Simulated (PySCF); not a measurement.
# Timings for C3H9Gd: CAM-B3LYP and B3LYP

C3H9Gd has 13 atoms, and is taken here with a charge of −1 and with spin multiplicity 1. A run at the B3LYP level (118 basis functions) took 12 s in PySCF, on 2 threads of an Arm Neoverse V1, building on an earlier run.

Neighbour distances: Gd–C 2.70 Å, C–H 1.11 Å. Single points with forces, computed with PySCF 2.14.0. Settings: Gd lcecp-0-SVP with ECP54, C def2-SVP, H def2-SVP (118 functions); density fitting; 8 f electrons in the core, outside the multiplicity; started from an earlier run. Each run used 2 threads of an Arm Neoverse V1.

| Method | Energy (hartree) | HOMO–LUMO gap (eV) | Wall time |
| --- | --- | --- | --- |
| B3LYP | −149.52379 | 3.30 | 12 s |
| CAM-B3LYP | −149.38601 | 5.60 | 12 s |

No cost ratio is given, because of a start from an earlier run.

The B3LYP run was launched with `OMP_NUM_THREADS=2 python run.py`.

Times are wall-clock times, each measured once on a host shared with other jobs, which makes it rough. The results hold for the settings shown, and need not be converged.
